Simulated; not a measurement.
# How long does HSE06 take for Al32P32O?

The system is a supercell of composition Al32P32O with a charge of −2 per cell. A run at the HSE06 level (65 atoms, 1×1×1 shifted k mesh) finished in 3.6 min, on 7 threads of an Arm Neoverse V2. Every run below took under five minutes.

Cell: 65 atoms, edges of 10.940 Å, angles of 90°, 20.14 Å³ per atom. Single point with forces, populations and analysis of states, computed with an electronic-structure code. Settings: plane waves to 420 eV with PAW; a 1×1×1 shifted k mesh; no spin polarisation; symmetry off. HSE06 took 3.6 min on 7 threads of an Arm Neoverse V2. Result: gap 2.77 eV, largest force 0.168 eV/Å.

Starting cell: 65 atoms, edges of 10.940 Å, angles of 90°, 20.14 Å³ per atom. Its atoms' positions may differ from those above. Relaxation of the atoms, computed with an electronic-structure code. Further output: populations. Settings: plane waves to 420 eV with PAW; a 1×1×1 shifted k mesh; no spin polarisation; symmetry off. PBEsol took 48 s on 7 threads of an Arm Neoverse V2. Result: gap 1.92 eV.

The HSE06 run was launched with `dft run in.yaml --threads 7 --pin off --max-ram 13300MiB --runs-dir r --events-out ev --progress --plain`.

Times are wall-clock times, each measured once on a shared host, where other jobs can slow it. The times of the program are those of a development build of December 2026. Gaps lie between the cell's highest filled and lowest empty level on the k mesh. Results belong to these settings; their convergence is not shown here.
